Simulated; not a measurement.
# C9O9Ru3Te2: results and run times by method

C9O9Ru3Te2 has 23 atoms, and is taken here with a charge of −1 and with spin multiplicity 2. A run at the B3LYP-D4/def2-TZVP level (778 basis functions) finished in 12 s, on one NVIDIA H100 GPU and 2 threads of an AMD EPYC 7R13 (Zen 3), building on an earlier run.

Neighbour distances: Ru–Te 2.71 to 2.75 Å, Ru–Ru 2.90 to 2.91 Å, Ru–C 1.87 to 1.91 Å, C–O 1.16 Å. Single points, run with an electronic-structure code. Settings: def2-TZVP (778 functions); unrestricted; no search from other starts; density fitting; core potential. Hardware for each run: one NVIDIA H100 GPU and 2 threads of an AMD EPYC 7R13 (Zen 3).

| Method | Energy (hartree) | Wall time | Notes |
| --- | --- | --- | --- |
| PBE-D4 | −1840.94356 | 10 s | started from an earlier run |
| B3LYP-D4 | −1842.12312 | 12 s | started from an earlier run |
| PBE0-D4 | −1840.71169 | 13 s |  |

No ratio to PBE-D4 is drawn for B3LYP-D4 or PBE0-D4, because of different settings or a start from an earlier run.

The B3LYP-D4 run was launched with `dft run in.yaml --threads 2 --pin off --events-out ev --progress --plain --max-ram 32768MiB --backend cuda --devices 0, --max-vram 18GiB`.

Times are wall-clock times, each measured once on a host shared with other jobs, which makes it rough. Other jobs may have used the GPU too. The times of the program are those of a development build of December 2026. The results hold for the settings shown, and need not be converged.
